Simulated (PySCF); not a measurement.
# Timings for GaHCl3: ωB97X and PBE0

GaHCl3 (SMILES [Cl][GaH-]([Cl])[Cl]) has 5 atoms, and is taken here with a charge of −1 and with spin multiplicity 1. An NMR calculation at the PBE0/pcSseg-1 level (118 basis functions) took 4.8 s in PySCF, on 1 thread of an Intel Xeon 6975P-C (Granite Rapids). Every run below took under ten seconds.

Neighbour distances: Ga–Cl 2.24 Å, Ga–H 1.57 Å. NMR calculation, run with PySCF 2.14.0 (with in-house routines). Settings: pcSseg-1 (118 functions); density fitting. PBE0 took 4.8 s on 1 thread of an Intel Xeon 6975P-C (Granite Rapids). Result: mean H shielding 26.42 ppm, HOMO–LUMO gap 8.49 eV.

The geometry is the same as above. Single point, computed with PySCF 2.14.0 (with in-house routines). Settings: ma-def2-SVP (107 functions); density fitting. ωB97X-D3(BJ) took 2.3 s on 1 thread of an Intel Xeon 6975P-C (Granite Rapids). Result: energy −3305.65506 hartree, HOMO–LUMO gap 10.69 eV.

Times are wall-clock times, each measured once on a shared host, where other jobs can slow it. Results belong to these settings; their convergence is not shown here.
